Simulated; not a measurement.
# The cost of calculations on C4H7BrF2

C4H7BrF2 (SMILES CC(F)C(F)CBr) has 14 atoms, and is taken here as neutral and with spin multiplicity 1. A run at the r²SCAN-D4/def2-SVP level (151 basis functions) needed 1.8 s, on 4 threads of an Arm Neoverse V2. Every run below took under ten seconds.

Neighbour distances: C–Br 1.95 Å, C–F 1.37 to 1.38 Å, C–C 1.52 to 1.54 Å, C–H 1.09 to 1.10 Å. Single points, computed with an electronic-structure code. Each one ran with 4 threads of an Arm Neoverse V2.

| Method | Basis | Energy (hartree) | Wall time | Notes |
| --- | --- | --- | --- | --- |
| r²SCAN-D4 | def2-SVP (151 functions) | −2929.71154 | 1.8 s | no search from other starts |
| HF | STO-3G (55 functions) | −2894.44900 | 0.20 s |  |

No cost ratio is given, since the runs differ in settings.

The r²SCAN-D4/def2-SVP run was launched with `dft run input.yaml --threads 4 --pin off --max-ram 7830MiB --events-out events.jsonl --progress --plain --runs-dir runs`.

Times are wall-clock times, each measured once on a host shared with other jobs, which makes it rough. The program was a development build of December 2026, and later builds may differ in speed. Unless noted, its times include a search for a lower state from other starts. The results hold for the settings shown, and need not be converged.
